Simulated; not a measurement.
# AlSiNH4: results and run times by method

AlSiNH4 has 7 atoms, and is taken here as neutral and with spin multiplicity 1. A run at the CCSD(T)/def2-TZVPP level (171 basis functions) took 18 s, on 2 threads of an Arm Neoverse V2. Every run below took under a minute.

Neighbour distances include: Al–Si 2.60 Å, Si–N 1.68 Å, Al–N 1.85 Å, Si–H 1.52 Å. Single points, run with an electronic-structure code. Settings: def2-TZVPP (171 functions). Hardware for each run: 2 threads of an Arm Neoverse V2.
- PBE-D4: 1.6 s; energy −588.75354 hartree
- r²SCAN-D4: 3.5 s; energy −589.02017 hartree
- B3LYP-D4: 2.3 s; energy −589.16491 hartree
- PBE0-D4: 2.1 s; energy −588.80516 hartree, HOMO–LUMO gap 4.99 eV
- ωB97M-V: 7.0 s; energy −589.04570 hartree
- CCSD(T) (11 frozen orbitals): 18 s; energy −588.11568 hartree, correlation energy −0.45620 hartree

At the same numerical settings on the same kind of machine, r²SCAN-D4 took about 2.2 times as long as PBE-D4, ωB97M-V about 4.5 times and CCSD(T) about 12 times.

The CCSD(T) run was launched with `dft run in.yaml --threads 2 --pin off --events-out ev --progress --plain --max-ram 4352MiB`.

Times are wall-clock times, each measured once on a shared host, where other jobs can slow it. The program was a development build of December 2026, and later builds may differ in speed. Unless noted, its times include a search for a lower state from other starts. The results hold for the settings shown, and need not be converged.
